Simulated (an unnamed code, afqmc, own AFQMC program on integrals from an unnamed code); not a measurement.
# CH3Zr: results and run times by method

CH3Zr has 5 atoms, and is taken here with a charge of +1 and with spin multiplicity 1. A run at the CCSD(T)/def2-QZVPP level (228 basis functions) took 26 s in the unnamed code, on one NVIDIA H100 GPU and 1 thread of an AMD EPYC 7R13 (Zen 3).

Neighbour distances: Zr–C 2.16 Å, C–H 1.10 Å. Single points, computed with the unnamed code. Settings: core potential.

| Method | Basis | Energy (hartree) | Correlation energy (hartree) | Wall time | Hardware | Notes |
| --- | --- | --- | --- | --- | --- | --- |
| LDA | def2-SVP (60 functions) | −86.03344 | – | 48 s | 1 thread, Arm Neoverse V2 | unrestricted |
| PBE | def2-SVP (60 functions) | −86.50576 | – | 1.7 min | 1 thread, Arm Neoverse V2 | unrestricted |
| r²SCAN | def2-SVP (60 functions) | −86.55193 | – | 2.8 min | 1 thread, Arm Neoverse V2 | unrestricted |
| HF | def2-SVP (60 functions) | −85.80512 | – | 9.5 s | 1 thread, Arm Neoverse V2 | unrestricted |
| B3LYP | def2-SVP (60 functions) | −86.57688 | – | 97 s | 1 thread, Arm Neoverse V2 | unrestricted |
| PBE0 | def2-SVP (60 functions) | −86.49403 | – | 87 s | 1 thread, Arm Neoverse V2 | unrestricted |
| B2PLYP | def2-SVP (60 functions) | −86.34690 | – | 1.8 min | 1 thread, Arm Neoverse V2 | 5 frozen orbitals; unrestricted |
| RPA@PBE | def2-SVP (60 functions) | −86.14307 | −0.35972 | 3.5 min | 1 thread, Arm Neoverse V2 | 5 frozen orbitals; unrestricted |
| SC-NEVPT2(8,8) | def2-SVP (60 functions) | −85.96973 | – | 27 s | 1 thread, Arm Neoverse V2 | frozen core |
| CCSD(T) | def2-SVP (60 functions) | −86.01251 | −0.25228 | 7.5 s | 1 thread, Arm Neoverse V2 | 5 frozen orbitals |
| CCSD(T) | def2-QZVPP (228 functions) | −86.12924 | −0.30747 | 26 s | 1 × NVIDIA H100 + 1 thread, AMD EPYC 7R13 (Zen 3) | 5 frozen orbitals |

No ratio to PBE/def2-SVP is drawn for the higher levels, because of different hardware or settings or searches for a lower state. Some correlated runs don't start from the lowest Hartree–Fock determinant. ⟨S²⟩ of the unrestricted determinant reaches 1.00, against 0.00 for a pure spin state.

The geometry is the same as above. Single point, run with afqmc (an in-house AFQMC program). Settings: def2-SVP (60 functions); 10 correlated electrons; integrals made beforehand. AFQMC/CISD (phaseless, with the CISD trial state; statistical error 0.26 millihartree) result: energy −86.01196 hartree.

A busy host probably lengthened the run of AFQMC/CISD.

The CCSD(T)/def2-QZVPP run was launched with `dft run in.yaml --threads 1 --pin off --events-out ev --progress --plain --max-ram 24576MiB --backend cuda --devices 0, --max-vram 18GiB`.

Times are wall-clock times, each measured once on a shared host, where other jobs can slow it. Other jobs may have used the GPU too. The times of the unnamed code are those of a development build of December 2026. Unless noted, its times include a search for a lower state from other starts. The results hold for the settings shown, and need not be converged.
